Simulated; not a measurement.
# How long does CCSD(T) take for CH5B2F?

CH5B2F has 9 atoms, and is taken here as neutral and with spin multiplicity 1. A run at the CCSD(T)/def2-TZVPP level (194 basis functions) finished in 63 s, on 2 threads of an Arm Neoverse V1. Every run below took under five minutes.

Neighbour distances include: B–F 1.28 Å, B–C 1.58 Å, B–B 1.54 Å, C–H 1.09 Å. Single points, run with an electronic-structure code. Settings: def2-TZVPP (194 functions). Hardware for each run: 2 threads of an Arm Neoverse V1.
- PBE-D4: 2.0 s; energy −190.49750 hartree
- r²SCAN-D4: 4.1 s; energy −190.63218 hartree
- B3LYP-D4: 2.5 s; energy −190.75581 hartree
- PBE0-D4: 2.7 s; energy −190.51676 hartree, HOMO–LUMO gap 6.68 eV
- ωB97M-V: 8.5 s; energy −190.65094 hartree
- CCSD(T) (4 frozen orbitals): 63 s; energy −190.35027 hartree, correlation energy −0.69795 hartree

On like hardware and at like settings, r²SCAN-D4 took about 2.1 times as long as PBE-D4, ωB97M-V about 4.3 times and CCSD(T) about 32 times.

The CCSD(T) run was launched with `dft run in.yaml --threads 2 --pin off --events-out ev --progress --plain --max-ram 4352MiB`.

Times are wall-clock times, each measured once on a host shared with other jobs, which makes it rough. The times of the program are those of a development build of December 2026. Unless noted, its times include a search for a lower state from other starts. The results hold for the settings shown, and need not be converged.
